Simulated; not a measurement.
# What PBE and MP2 cost for As5

As5 has 5 atoms, and is taken here as neutral and with spin multiplicity 2. A run at the MP2/def2-TZVP level (240 basis functions) finished in 16 s, on 4 threads of an Intel Xeon 6975P-C (Granite Rapids), building on an earlier run. Every run below took under a minute.

Neighbour distances: As–As 2.49 to 2.54 Å. Single points, run with an electronic-structure code. Settings: def2-TZVP (240 functions); unrestricted; no search from other starts; started from an earlier run. Each one ran with 4 threads of an Intel Xeon 6975P-C (Granite Rapids).
- PBE-D4 (also forces): 4.0 s; energy −11177.83246 hartree, dipole 0.13 D
- revPBE-D4: 3.8 s; energy −11178.62319 hartree
- r²SCAN-D4: 8.5 s; energy −11179.43436 hartree
- PBE0-D4: 10 s; energy −11178.13198 hartree
- MP2 (45 frozen orbitals): 16 s; energy −11172.34498 hartree, correlation energy −1.29185 hartree

No ratio to PBE-D4 is drawn for r²SCAN-D4, PBE0-D4 or MP2, since the runs differ in settings. ⟨S²⟩ of the unrestricted determinant reaches 1.02, against 0.75 for a pure spin state.

The MP2 run was launched with `dft run in.yaml --threads 4 --pin off --events-out ev --progress --plain --max-ram 4787MiB`.

Each time is the wall time of a single run on a host shared with other jobs, which makes it rough. The program was a development build of December 2026, and later builds may differ in speed. The results hold for the settings shown, and need not be converged.
